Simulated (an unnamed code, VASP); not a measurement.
# The cost of calculations on RbAg3S2

The system is a crystal of composition RbAg3S2. A relaxation of cell and atoms at the r²SCAN+rVV10 level (6 atoms, 6×6×6 k mesh) finished in 22 min in VASP, with 1 MPI rank on an Intel Xeon.

Starting cell: 6 atoms, space group P6/mmm, edges of 6.198, 6.198 and 3.886 Å, angles of 90°, 90° and 120°, 21.55 Å³ per atom. Relaxation of cell and atoms, run with VASP 6.6.1. Settings: plane waves to 550 eV with PAW (Ag, Rb_sv, S); a 6×6×6 k mesh; no spin polarisation. r²SCAN+rVV10 took 22 min with 1 MPI rank on an Intel Xeon. Result: relaxed volume 22.16 Å³/atom, no gap.

The time of r²SCAN+rVV10 includes a first relaxation with PBE, which took 5.2 min.

Starting cell: 6 atoms, space group P1, edges of 6.249, 6.254 and 3.828 Å, angles of 90.1°, 90.7° and 119.9°, 21.61 Å³ per atom. Relaxation of cell and atoms, run with the unnamed code. Settings: plane waves to 420 eV with PAW; a 6×6×4 k mesh; no spin polarisation; PBEsol. Result: relaxed volume 27.89 Å³/atom, gap 1.77 eV.

Each step of the r²SCAN+rVV10 run was launched with `mpirun -np 1 vasp_std > vasp.out`.

Times are wall-clock times, each measured once on a shared host, where other jobs can slow it. Gaps are read on the k mesh, which can miss the band edges. Results belong to these settings; their convergence is not shown here.
